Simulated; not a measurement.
The cost of calculations on GeH4Cl2

GeH4Cl2 (SMILES ClCl.[GeH4]) has 7 atoms, and is taken here as neutral and with spin multiplicity 1. A run at the CCSD(T)/def2-TZVPPD level (224 basis functions) needed 23 s, on 4 threads of an Intel Xeon 6975P-C (Granite Rapids). Every run below took under a minute.

Neighbour distances: Cl–Cl 1.99 Å, Ge–H 1.53 to 1.54 Å. No bond of normal length joins Cl2 and GeH4, which come within 2.69 Å. Single points, computed with an electronic-structure code. Each run used 4 threads of an Intel Xeon 6975P-C (Granite Rapids).

Method     Basis                        Energy (hartree)  Correlation energy (hartree)  HOMO–LUMO gap (eV)  Wall time  Notes
BLYP-D4    def2-TZVPPD (224 functions)  −2999.83576       –                             –                   1.0 s
PBE-D4     def2-TZVPPD (224 functions)  −2999.08760       –                             –                   0.90 s
B97M-V     def2-TZVPPD (224 functions)  −2999.15634       –                             –                   2.8 s
r²SCAN-D4  def2-TZVPPD (224 functions)  −2999.70763       –                             –                   1.6 s
HF         STO-3G (40 functions)        −2963.18335       –                             –                   0.10 s
HSE06-D4   def2-TZVPPD (224 functions)  −2999.19950       –                             –                   1.4 s
PBE0-D4    def2-TZVPPD (224 functions)  −2999.21518       –                             5.62                1.6 s
ωB97M-V    def2-TZVPPD (224 functions)  −2999.60216       –                             –                   3.3 s
B2PLYP     def2-TZVPPD (224 functions)  −2999.14815       –                             –                   2.5 s      19 frozen orbitals
MP2        def2-QZVPPD (385 functions)  −2997.69766       −0.96812                      –                   7.5 s      19 frozen orbitals
CCSD(T)    def2-TZVPPD (224 functions)  −2997.40946       −0.74728                      –                   23 s       19 frozen orbitals

At the same numerical settings on the same kind of machine, ωB97M-V/def2-TZVPPD took about 3.3 times as long as BLYP-D4/def2-TZVPPD, B2PLYP/def2-TZVPPD about 2.5 times and CCSD(T)/def2-TZVPPD about 23 times. No ratio to BLYP-D4/def2-TZVPPD is drawn for MP2/def2-QZVPPD, since the runs differ in settings.

The CCSD(T)/def2-TZVPPD run was launched with:
    dft run in.yaml --threads 4 --pin off --events-out ev --progress --plain --max-ram 9574MiB

Times are wall-clock times, each measured once on a host shared with other jobs, which makes it rough. The program was a development build of December 2026, and later builds may differ in speed. Unless noted, its times include a search for a lower state from other starts. Results belong to these settings; their convergence is not shown here.
